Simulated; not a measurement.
Timings for C2Na2S: HF and r²SCAN

C2Na2S has 5 atoms, and is taken here as neutral and with spin multiplicity 1. A run at the r²SCAN-D4/def2-SVP level (76 basis functions) needed 1.6 s, on 2 threads of an Arm Neoverse V1. Every run below took under ten seconds.

Neighbour distances: Na–S 2.64 to 2.65 Å, C–S 2.00 to 2.01 Å, Na–C 2.19 to 2.20 Å, C–C 1.28 Å. Single points, run with an electronic-structure code. Hardware for each run: 2 threads of an Arm Neoverse V1.

Method     Basis                    Energy (hartree)  Wall time  Notes
r²SCAN-D4  def2-SVP (76 functions)  −798.48391        1.6 s      no search from other starts
HF         STO-3G (37 functions)    −787.54910        0.14 s

No cost ratio is given, since the runs differ in settings.

The r²SCAN-D4/def2-SVP run was launched with:
    dft run input.yaml --threads 2 --pin off --max-ram 4350MiB --events-out events.jsonl --progress --plain --runs-dir runs

Times are wall-clock times, each measured once on a shared host, where other jobs can slow it. The times of the program are those of a development build of December 2026. Unless noted, its times include a search for a lower state from other starts. Results belong to these settings; their convergence is not shown here.
